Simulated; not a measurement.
FeBr3: results and run times by method

FeBr3 has 4 atoms, and is taken here with a charge of +1 and with spin multiplicity 5, which need not be its ground state. A run at the CCSD(T)/def2-SVP level (127 basis functions) needed 3.5 min, on 4 threads of an Arm Neoverse N1, building on an earlier run. Every run below took under five minutes.

Neighbour distances: Fe–Br 2.28 Å. Single points, run with an electronic-structure code. Settings: unrestricted; no search from other starts. Each run used 4 threads of an Arm Neoverse N1.

Method     Basis                      Energy (hartree)  Correlation energy (hartree)  Wall time  Notes
PBE-D4     def2-TZVP (189 functions)  −8984.61076       –                             89 s       started from an earlier run
r²SCAN-D4  def2-TZVP (189 functions)  −8985.92556       –                             1.9 min    started from an earlier run
PBE0-D4    def2-TZVP (189 functions)  −8984.83773       –                             48 s
CCSD(T)    def2-SVP (127 functions)   −8979.34975       −1.01330                      3.5 min    32 frozen orbitals; started from an earlier run

No ratio to PBE-D4/def2-TZVP is drawn for r²SCAN-D4/def2-TZVP, PBE0-D4/def2-TZVP or CCSD(T)/def2-SVP, because of different settings or a start from an earlier run. ⟨S²⟩ of the unrestricted determinant reaches 7.00, against 6.00 for a pure spin state.

The CCSD(T)/def2-SVP run was launched with:
    dft run in.yaml --threads 4 --pin off --events-out ev --progress --plain --max-ram 4787MiB

Times are wall-clock times, each measured once on a host shared with other jobs, which makes it rough. The program was a development build of December 2026, and later builds may differ in speed. Results belong to these settings; their convergence is not shown here.
